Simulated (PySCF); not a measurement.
# What PBE0 and B3LYP cost for C7H13NSi

C7H13NSi (SMILES C=C[Si](C=C)(C=C)NC) has 22 atoms, and is taken here as neutral and with spin multiplicity 1. An NMR calculation at the B3LYP/pcSseg-1 level (225 basis functions) took 23 s in PySCF, on 2 threads of an Intel Xeon at 2.6 GHz. Every run below took under a minute.

Neighbour distances include: Si–N 1.74 Å, Si–C 1.87 to 1.88 Å, C–N 1.44 Å, C–C 1.34 Å. NMR calculations, run with PySCF 2.14.0 (with in-house routines). Settings: pcSseg-1 (225 functions); density fitting. Each run used 2 threads of an Intel Xeon at 2.6 GHz.

| Method | Mean C shielding (ppm) | Mean H shielding (ppm) | HOMO–LUMO gap (eV) | Wall time | Notes |
| --- | --- | --- | --- | --- | --- |
| B3LYP | 51.1 | 26.51 | 5.47 | 23 s |  |
| PBE0 | 56.2 | 26.31 | 5.89 | 36 s | also field gradients and fields on a grid |

No ratio is drawn from the two times, since the runs differ in settings.

Times are wall-clock times, each measured once on a host shared with other jobs, which makes it rough. The results hold for the settings shown, and need not be converged.
